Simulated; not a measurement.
# C4H4BrFSi: results and run times by method

C4H4BrFSi (SMILES F[SiH]1C=CC(Br)=C1) has 11 atoms, and is taken here as neutral and with spin multiplicity 1. A run at the CCSD(T)/def2-SVP level (140 basis functions) finished in 16 s, on 2 threads of an Intel Xeon 6975P-C (Granite Rapids). Every run below took under a minute.

Neighbour distances include: C–Br 1.90 Å, Si–F 1.63 Å, Si–C 1.87 to 1.88 Å, C–C 1.35 to 1.50 Å. Single points, computed with an electronic-structure code. Hardware for each run: 2 threads of an Intel Xeon 6975P-C (Granite Rapids).

| Method | Basis | Energy (hartree) | Correlation energy (hartree) | Wall time | Notes |
| --- | --- | --- | --- | --- | --- |
| MP2 | def2-TZVPP (301 functions) | −3115.99746 | −1.26347 | 12 s | 19 frozen orbitals |
| CCSD(T) | def2-SVP (140 functions) | −3115.10650 | −1.09591 | 16 s | 19 frozen orbitals |

No ratio is drawn from the two times, since the runs differ in settings.

Another geometry was used too. Neighbour distances include: C–Br 1.90 Å, Si–F 1.61 Å, Si–C 1.89 Å, C–C 1.33 to 1.46 Å. Single point, computed with an electronic-structure code. Settings: def2-SVP (140 functions); no search from other starts. r²SCAN-D4 took 1.7 s on 2 threads of an Intel Xeon 6975P-C (Granite Rapids). Result: energy −3117.58453 hartree, HOMO–LUMO gap 3.16 eV.

The CCSD(T)/def2-SVP run was launched with `dft run input.yaml --threads 2 --pin off --max-ram 5220MiB --events-out events.jsonl --progress --plain --runs-dir runs`.

Each time is the wall time of a single run on a shared host, where other jobs can slow it. The program was a development build of December 2026, and later builds may differ in speed. Unless noted, its times include a search for a lower state from other starts. Results belong to these settings; their convergence is not shown here.
